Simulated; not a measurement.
# Timings for CH4LiSi: HF and r²SCAN

CH4LiSi (SMILES [LiH]1<-[CH3][Si]1) has 7 atoms, and is taken here as neutral and with spin multiplicity 2. A run at the r²SCAN-D4/def2-SVP level (61 basis functions) finished in 6.0 s, on 1 thread of an Arm Neoverse V1. Every run below took under ten seconds.

Neighbour distances include: Si–C 1.92 Å, Li–Si 2.52 Å, Li–C 2.42 Å, C–H 1.09 Å. Single points, computed with an electronic-structure code. Settings: unrestricted. Each one ran with 1 thread of an Arm Neoverse V1.
- r²SCAN-D4 (def2-SVP, 61 functions; no search from other starts): 6.0 s; energy −337.19100 hartree
- HF (STO-3G, 23 functions): 0.24 s; energy −332.56579 hartree

No ratio is drawn from the two times, since the runs differ in settings.

The r²SCAN-D4/def2-SVP run was launched with `dft run input.yaml --threads 1 --pin off --max-ram 2610MiB --events-out events.jsonl --progress --plain --runs-dir runs`.

Times are wall-clock times, each measured once on a shared host, where other jobs can slow it. The program was a development build of December 2026, and later builds may differ in speed. Unless noted, its times include a search for a lower state from other starts. Results belong to these settings; their convergence is not shown here.
